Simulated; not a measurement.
# Timings for InGaH3O2: PBE0, CCSD(T) and more

InGaH3O2 (SMILES [OH][GaH-]1[OH+][In]1) has 7 atoms, and is taken here as neutral and with spin multiplicity 2. A run at the CCSD(T)/def2-SVP level (101 basis functions) needed 55 s, on 2 threads of an Arm Neoverse V2. Every run below took under a minute.

Neighbour distances include: In–Ga 2.93 Å, In–O 2.30 Å, Ga–O 1.80 to 1.92 Å, Ga–H 1.57 Å. Single points, run with an electronic-structure code. Settings: unrestricted; core potential. Hardware for each run: 2 threads of an Arm Neoverse V2.
- PBE0 (def2-TZVPD, 217 functions; also forces): 21 s; energy −2266.96283 hartree, dipole 3.59 D
- MP2 (def2-TZVPP, 202 functions; 15 frozen orbitals): 18 s; energy −2265.05526 hartree, correlation energy −0.98227 hartree
- CCSD(T) (def2-SVP, 101 functions; 15 frozen orbitals): 55 s; energy −2264.31681 hartree, correlation energy −0.69260 hartree

No ratio to PBE0/def2-TZVPD is drawn for MP2/def2-TZVPP or CCSD(T)/def2-SVP, since the runs differ in settings.

The CCSD(T)/def2-SVP run was launched with `dft run input.yaml --threads 2 --pin off --max-ram 4350MiB --events-out events.jsonl --progress --plain --runs-dir runs`.

Each time is the wall time of a single run on a shared host, where other jobs can slow it. The times of the program are those of a development build of December 2026. Unless noted, its times include a search for a lower state from other starts. Results belong to these settings; their convergence is not shown here.
